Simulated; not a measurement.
# Timings for SrCd2N2: PBE and r²SCAN

The system is a crystal of composition SrCd2N2. A run at the r²SCAN level (5 atoms, 12×12×4 k mesh) finished in 12 s, on 2 threads of an Arm Neoverse V2. Every run below took under a minute.

Cell: 5 atoms, space group P-3m1, edges of 3.793, 3.793 and 6.628 Å, angles of 90°, 90° and 120°, 16.52 Å³ per atom. Single points with forces, stress and bands on a path, computed with an electronic-structure code. Settings: a 12×12×4 k mesh; no spin polarisation. Each run used 2 threads of an Arm Neoverse V2.

| Method | Basis | Gap (eV) | Pressure (GPa) | Largest force (eV/Å) | Wall time |
| --- | --- | --- | --- | --- | --- |
| PBE | PAW, 420 eV | none | 2.6 | 0.144 | 5.8 s |
| r²SCAN | PAW, 500 eV | none | 0.0 | 0.001 | 12 s |

No cost ratio is given, since the runs differ in settings.

The r²SCAN run was launched with `dft run input.yaml --threads 2 --pin off --max-ram 3686MiB --backend cpu --events-out ev --progress --plain --runs-dir out`.

Each time is the wall time of a single run on a shared host, where other jobs can slow it. The program was a development build of December 2026, and later builds may differ in speed. The results hold for the settings shown, and need not be converged.
